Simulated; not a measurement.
# The cost of calculations on AlSiN2H7O

AlSiN2H7O (SMILES N[SiH2][Al]([NH2])[OH]) has 12 atoms, and is taken here as neutral and with spin multiplicity 1. A geometry optimisation at the PBE0-D4/6-31G level (67 basis functions) needed 2.9 min, on 1 thread of an Arm Neoverse V2. Every run below took under five minutes.

Neighbour distances at the start include: Al–Si 2.36 Å, Si–N 1.73 Å, Al–O 1.82 Å, Al–N 1.98 Å. Geometry optimisations, run with an electronic-structure code.

| Method | Basis | Energy (hartree) | Dipole (D) | Wall time | Hardware | Notes |
| --- | --- | --- | --- | --- | --- | --- |
| PBE-D4 | def2-SVP (113 functions) | −720.15610 | 2.81 | 23 s | 2 threads, Intel Xeon 6975P-C (Granite Rapids) |  |
| PBE0-D4 | 6-31G (67 functions) | −720.39377 | 2.12 | 2.9 min | 1 thread, Arm Neoverse V2 | unrestricted |

No ratio is drawn from the two times, since the runs differ in hardware and settings.

The PBE0-D4/6-31G run was launched with `dft run input.yaml --threads 1 --pin off --max-ram 2048MiB --backend cpu --events-out ev --progress --plain --runs-dir out`.

Times are wall-clock times, each measured once on a shared host, where other jobs can slow it. The times of the program are those of a development build of December 2026. Unless noted, its times include a search for a lower state from other starts. Results belong to these settings; their convergence is not shown here.
